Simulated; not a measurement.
# The cost of calculations on Sr5S4

Sr5S4 has 9 atoms, and is taken here as neutral and with spin multiplicity 1. A run at the RPA@PBE/def2-TZVP level (313 basis functions) needed 47 s, on 4 threads of an Arm Neoverse V2, building on an earlier run.

Neighbour distances: Sr–Sr 3.78 to 4.61 Å, Sr–S 2.76 to 2.84 Å. Single points, computed with an electronic-structure code. Settings: def2-TZVP (313 functions); no search from other starts; core potential; started from an earlier run. Each one ran with 4 threads of an Arm Neoverse V2.

| Method | Energy (hartree) | Correlation energy (hartree) | HOMO–LUMO gap (eV) | Dipole (D) | Wall time | Notes |
| --- | --- | --- | --- | --- | --- | --- |
| PBE-D4 | −1746.25480 | – | 0.60 | 0.71 | 12 s | also forces |
| r²SCAN-D4 | −1746.89468 | – | 0.61 | – | 26 s |  |
| BHLYP-D4 | −1746.64452 | – | 1.80 | – | 22 s |  |
| LC-ωPBE | −1746.52194 | – | 3.16 | – | 16 s |  |
| PBE0-D4 | −1746.34628 | – | 1.23 | – | 24 s |  |
| MP2 | −1744.04320 | −1.57283 | – | – | 20 s | 20 frozen orbitals |
| RPA@PBE | −1744.79109 | −2.42556 | – | – | 47 s | 20 frozen orbitals |

No ratio to PBE-D4 is drawn for the higher levels, since the runs differ in settings.

The RPA@PBE run was launched with `dft run in.yaml --threads 4 --pin off --events-out ev --progress --plain --max-ram 4787MiB`.

Times are wall-clock times, each measured once on a shared host, where other jobs can slow it. The program was a development build of December 2026, and later builds may differ in speed. Results belong to these settings; their convergence is not shown here.
